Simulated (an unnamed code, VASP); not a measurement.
# InSnH5: PBEsol and r²SCAN

The system is a crystal of composition InSnH5. A relaxation of cell and atoms at the r²SCAN+rVV10 level (7 atoms, 6×6×4 k mesh) needed 13 min in VASP, with 1 MPI rank on an Intel Xeon Platinum 8488C (Sapphire Rapids).

Starting cell: 7 atoms, space group P4/mmm, edges of 3.431, 3.431 and 5.954 Å, angles of 90°, 10.01 Å³ per atom. Relaxation of cell and atoms, run with VASP 6.6.1. Settings: plane waves to 550 eV with PAW (H, In_d, Sn_d); a 6×6×4 k mesh; no spin polarisation. r²SCAN+rVV10 took 13 min with 1 MPI rank on an Intel Xeon Platinum 8488C (Sapphire Rapids). Result: relaxed volume 10.10 Å³/atom, no gap.

The time of r²SCAN+rVV10 includes a first relaxation with PBE, which took 2.0 min.

Starting cell: 7 atoms, space group P4/mmm, edges of 3.877, 3.877 and 6.756 Å, angles of 90°, 14.51 Å³ per atom. Relaxation of cell and atoms, run with the unnamed code. Further output: fields on a grid. Settings: plane waves to 420 eV with PAW; a 6×6×4 k mesh; no spin polarisation; PBEsol. Result: relaxed volume 9.81 Å³/atom, no gap.

Each step of the r²SCAN+rVV10 run was launched with `mpirun -np 1 vasp_std > vasp.out`.

Times are wall-clock times, each measured once on a host shared with other jobs, which makes it rough. The unnamed code was a development build of December 2026. Results belong to these settings; their convergence is not shown here.
